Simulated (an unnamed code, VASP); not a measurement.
# Si63Sb: results and run times by method

The system is a supercell of composition Si63Sb. A run at the HSE06 level (64 atoms, 1×1×1 shifted k mesh) took 20 s in the unnamed code, on one NVIDIA GB200 GPU and 8 threads of an Arm Neoverse V2.

Cell: 64 atoms, edges of 10.866 Å, angles of 90°, 20.04 Å³ per atom. Single points with forces, populations and analysis of states, computed with the unnamed code. Settings: a 1×1×1 shifted k mesh; spin-polarised; symmetry off. Each run used one NVIDIA GB200 GPU and 8 threads of an Arm Neoverse V2.
- r²SCAN (plane waves to 500 eV with PAW): 4.8 s; gap 0.13 eV, largest force 0.056 eV/Å, net moment 1.00 μB
- HSE06 (plane waves to 420 eV with PAW): 20 s; largest force 0.085 eV/Å

No ratio is drawn from the two times, since the runs differ in settings. At one k point in this cell, the results of HSE06 may be off.

Another structure of this composition, at the start: 64 atoms, edges of 10.870 Å, angles of 90°, 20.07 Å³ per atom. Relaxation of cell and atoms, run with VASP 6.6.1. Settings: plane waves to 420 eV with PAW (Sb, Si); a 2×2×2 k mesh; no spin polarisation; PBEsol. Result: relaxed volume 20.23 Å³/atom, no gap.

The HSE06 run was launched with `dft run in.yaml --threads 8 --pin off --max-ram 118750MiB --runs-dir r --events-out ev --progress --plain --backend cuda --devices 0, --max-vram 170GiB`.

Times are wall-clock times, each measured once on a host shared with other jobs, which makes it rough. Other jobs may have used the GPU too. The times of the unnamed code are those of a development build of December 2026. With spin, its times can include a search for a lower state. Gaps lie between the cell's highest filled and lowest empty level on the k mesh. The results hold for the settings shown, and need not be converged.
